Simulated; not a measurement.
C4 at 11 levels of theory: results, times and hardware

C4 has 4 atoms, and is taken here with a charge of −1 and with spin multiplicity 4, which need not be its ground state. A run at the CCSD(T)/def2-TZVPPD level (148 basis functions) finished in 11 s, on 4 threads of an Arm Neoverse V1, building on an earlier run. Every run below took under a minute.

Neighbour distances: C–C 1.28 to 1.38 Å. Single points, run with an electronic-structure code. Settings: unrestricted; no search from other starts; started from an earlier run. Each one ran with 4 threads of an Arm Neoverse V1.

Method        Basis                        Energy (hartree)  Correlation energy (hartree)  Wall time  Notes
BLYP-D4       def2-TZVPD (148 functions)   −152.14966        –                             4.6 s
PBE-D4        def2-TZVPD (148 functions)   −151.98543        –                             4.4 s
B97M-V        def2-TZVPD (148 functions)   −152.18867        –                             17 s
r²SCAN-D4     def2-TZVPD (148 functions)   −152.08767        –                             9.5 s
HF            def2-TZVPD (148 functions)   −151.25127        –                             1.4 s
CAM-B3LYP-D4  def2-TZVPD (148 functions)   −152.08635        –                             7.0 s
PBE0-D4       def2-TZVPD (148 functions)   −151.98259        –                             6.0 s
ωB97M-V       def2-TZVPD (148 functions)   −152.12026        –                             22 s
MP2           def2-TZVPD (148 functions)   −151.75928        −0.50801                      2.7 s      4 frozen orbitals
RPA@PBE       def2-TZVPD (148 functions)   −152.08548        −0.88433                      5.0 s      4 frozen orbitals
CCSD(T)       def2-TZVPPD (148 functions)  −151.82562        −0.57435                      11 s       4 frozen orbitals

No ratio to PBE-D4/def2-TZVPD is drawn for the higher levels, because of different settings or a start from an earlier run. The highest filled level lies above zero in at least one run, where the extra charge is then held only by the finite basis. ⟨S²⟩ of the unrestricted determinant reaches 3.91, against 3.75 for a pure spin state.

The CCSD(T)/def2-TZVPPD run was launched with:
    dft run in.yaml --threads 4 --pin off --events-out ev --progress --plain --max-ram 3916MiB

Times are wall-clock times, each measured once on a shared host, where other jobs can slow it. The times of the program are those of a development build of December 2026. Results belong to these settings; their convergence is not shown here.
